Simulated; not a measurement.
The cost of calculations on CH2BS

CH2BS has 5 atoms, and is taken here as neutral and with spin multiplicity 2. A run at the CCSD(T)/def2-TZVPP level (132 basis functions) finished in 28 s, on 2 threads of an Intel Xeon Platinum 8259CL (Cascade Lake). Every run below took under a minute.

Neighbour distances: B–S 1.74 Å, B–C 1.35 Å, S–H 1.35 Å, C–H 1.07 Å. Single points, run with an electronic-structure code. Settings: def2-TZVPP (132 functions); unrestricted. Each run used 2 threads of an Intel Xeon Platinum 8259CL (Cascade Lake).

Method     Energy (hartree)  Correlation energy (hartree)  Wall time  Notes
PBE-D4     −462.02864        –                             3.6 s
r²SCAN-D4  −462.22459        –                             8.0 s
B3LYP-D4   −462.32100        –                             4.6 s
PBE0-D4    −462.06735        –                             5.5 s
ωB97M-V    −462.23667        –                             16 s
CCSD(T)    −461.65636        −0.45224                      28 s       7 frozen orbitals

No ratio to PBE-D4 is drawn for the higher levels, because of different settings or searches for a lower state.

The CCSD(T) run was launched with:
    dft run in.yaml --threads 2 --pin off --events-out ev --progress --plain --max-ram 4352MiB

Each time is the wall time of a single run on a shared host, where other jobs can slow it. The program was a development build of December 2026, and later builds may differ in speed. Unless noted, its times include a search for a lower state from other starts. The results hold for the settings shown, and need not be converged.
